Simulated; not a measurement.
# How long does HSE06 take for Sn31GeTe32?

The system is a supercell of composition Sn31GeTe32. A run at the HSE06 level (64 atoms, 1×1×1 shifted k mesh) needed 59 s, on one NVIDIA GB200 GPU and 8 threads of an Arm Neoverse V2. Every run below took under five minutes.

Cell: 64 atoms, edges of 12.569 Å, angles of 90°, 31.03 Å³ per atom. Single point with forces, populations and analysis of states, computed with an electronic-structure code. Settings: plane waves to 420 eV with PAW; a 1×1×1 shifted k mesh; no spin polarisation; symmetry off. HSE06 took 59 s on one NVIDIA GB200 GPU and 8 threads of an Arm Neoverse V2. Result: largest force 0.027 eV/Å.

At one k point in this cell, the results of HSE06 may be off.

Starting cell: 64 atoms, edges of 12.569 Å, angles of 90°, 31.03 Å³ per atom. Its atoms' positions may differ from those above. Relaxation of the atoms, run with an electronic-structure code. Further output: populations. Settings: plane waves to 420 eV with PAW; a 1×1×1 shifted k mesh; no spin polarisation; symmetry off. PBEsol took 4.2 s on one NVIDIA GB200 GPU and 8 threads of an Arm Neoverse V2. Result: gap 0.74 eV.

The HSE06 run was launched with `dft run in.yaml --threads 8 --pin off --max-ram 118750MiB --runs-dir r --events-out ev --progress --plain --backend cuda --devices 0, --max-vram 170GiB`.

Each time is the wall time of a single run on a shared host, where other jobs can slow it. Other jobs may have used the GPU too. The times of the program are those of a development build of December 2026. Gaps lie between the cell's highest filled and lowest empty level on the k mesh. The results hold for the settings shown, and need not be converged.
